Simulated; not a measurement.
# Timings for C4H11BO: MP2 and CCSD(T)

C4H11BO (SMILES CC1[BH2-][O+](C)C1) has 17 atoms, and is taken here as neutral and with spin multiplicity 1. A run at the CCSD(T)/def2-SVP level (139 basis functions) needed 31 s, on 2 threads of an Intel Xeon Platinum 8259CL (Cascade Lake). Every run below took under a minute.

Neighbour distances include: C–O 1.42 to 1.47 Å, B–O 1.73 Å, C–C 1.53 Å, B–C 1.63 Å. Single points, run with an electronic-structure code. Each run used 2 threads of an Intel Xeon Platinum 8259CL (Cascade Lake).
- MP2 (def2-TZVPP, 340 functions; 6 frozen orbitals): 15 s; energy −258.52954 hartree, correlation energy −1.05239 hartree
- CCSD(T) (def2-SVP, 139 functions; 6 frozen orbitals): 31 s; energy −258.14552 hartree, correlation energy −0.95435 hartree

No ratio is drawn from the two times, since the runs differ in settings.

The CCSD(T)/def2-SVP run was launched with `dft run input.yaml --threads 2 --pin off --max-ram 5220MiB --events-out events.jsonl --progress --plain --runs-dir runs`.

Times are wall-clock times, each measured once on a shared host, where other jobs can slow it. The program was a development build of December 2026, and later builds may differ in speed. Unless noted, its times include a search for a lower state from other starts. The results hold for the settings shown, and need not be converged.
